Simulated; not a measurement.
# How long does ωB97M-V take for SiH3Se3Cl?

SiH3Se3Cl has 8 atoms, and is taken here with a charge of +1 and with spin multiplicity 2. A run at the ωB97M-V/aug-pcseg-2 level (346 basis functions) took 5.2 min, on 4 threads of an AMD EPYC 7R43 (Zen 3).

Neighbour distances: Si–Se 2.26 to 2.27 Å, Si–Cl 2.05 Å, Se–H 1.47 Å. Single points, run with an electronic-structure code. Settings: unrestricted. Hardware for each run: 4 threads of an AMD EPYC 7R43 (Zen 3).

| Method | Basis | Energy (hartree) | Wall time | Notes |
| --- | --- | --- | --- | --- |
| ωB97M-V | aug-pcseg-2 (346 functions) | −7955.65076 | 5.2 min | also forces |
| ωB97X | aug-cc-pVTZ (346 functions) | −7956.22028 | 6.5 min | density fitting |

No cost ratio is given, since the runs differ in settings.

The ωB97M-V/aug-pcseg-2 run was launched with `dft run in.yaml --threads 4 --pin off --events-out ev --progress --plain --max-ram 11315MiB`.

Times are wall-clock times, each measured once on a shared host, where other jobs can slow it. The times of the program are those of a development build of December 2026. Unless noted, its times include a search for a lower state from other starts. Results belong to these settings; their convergence is not shown here.
